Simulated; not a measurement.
# Mg64Si31Cl at 2 levels of theory: results, times and hardware

The system is a supercell of composition Mg64Si31Cl with a charge of +3 per cell. A run at the HSE06 level (96 atoms, 1×1×1 shifted k mesh) finished in 37 s, on one NVIDIA GB200 GPU and 8 threads of an Arm Neoverse V2.

Cell: 96 atoms, edges of 12.649 Å, angles of 90°, 21.08 Å³ per atom. Single points with forces, populations and analysis of states, run with an electronic-structure code. Settings: a 1×1×1 shifted k mesh; no spin polarisation; symmetry off. Each run used one NVIDIA GB200 GPU and 8 threads of an Arm Neoverse V2.

| Method | Basis | Gap (eV) | Largest force (eV/Å) | Wall time |
| --- | --- | --- | --- | --- |
| r²SCAN | PAW, 500 eV | 0.72 | 0.105 | 6.7 s |
| HSE06 | PAW, 420 eV | 0.88 | 0.092 | 37 s |

No ratio is drawn from the two times, since the runs differ in settings.

The HSE06 run was launched with `dft run in.yaml --threads 8 --pin off --max-ram 118750MiB --runs-dir r --events-out ev --progress --plain --backend cuda --devices 0, --max-vram 170GiB`.

Times are wall-clock times, each measured once on a shared host, where other jobs can slow it. Other jobs may have used the GPU too. The program was a development build of December 2026, and later builds may differ in speed. Gaps lie between the cell's highest filled and lowest empty level on the k mesh. Results belong to these settings; their convergence is not shown here.
